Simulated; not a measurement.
# C5H2BrNS at 3 levels of theory: results, times and hardware

C5H2BrNS (SMILES N#Cc1ccc(Br)s1) has 10 atoms, and is taken here as neutral and with spin multiplicity 1. A run at the CCSD(T)/def2-SVP level (144 basis functions) took 65 s, on 2 threads of an Arm Neoverse V1. Every run below took under five minutes.

Neighbour distances include: C–Br 1.86 Å, C–S 1.72 to 1.73 Å, C–N 1.16 Å, C–C 1.37 to 1.41 Å. Single points, computed with an electronic-structure code. Each one ran with 2 threads of an Arm Neoverse V1.

| Method | Basis | Energy (hartree) | Correlation energy (hartree) | Wall time | Notes |
| --- | --- | --- | --- | --- | --- |
| MP2 | def2-TZVPP (304 functions) | −3216.37353 | −1.41069 | 20 s | 20 frozen orbitals |
| CCSD(T) | def2-SVP (144 functions) | −3215.45996 | −1.23155 | 65 s | 20 frozen orbitals |

No ratio is drawn from the two times, since the runs differ in settings.

Another geometry was used too. Neighbour distances include: C–Br 1.88 Å, C–S 1.73 to 1.74 Å, C–N 1.15 Å, C–C 1.37 to 1.40 Å. Single point, computed with an electronic-structure code. Settings: def2-SVP (144 functions); no search from other starts. r²SCAN-D4 took 2.3 s on 4 threads of an Arm Neoverse V1. Result: energy −3218.00963 hartree.

The CCSD(T)/def2-SVP run was launched with `dft run input.yaml --threads 2 --pin off --max-ram 5220MiB --events-out events.jsonl --progress --plain --runs-dir runs`.

Times are wall-clock times, each measured once on a shared host, where other jobs can slow it. The times of the program are those of a development build of December 2026. Unless noted, its times include a search for a lower state from other starts. Results belong to these settings; their convergence is not shown here.
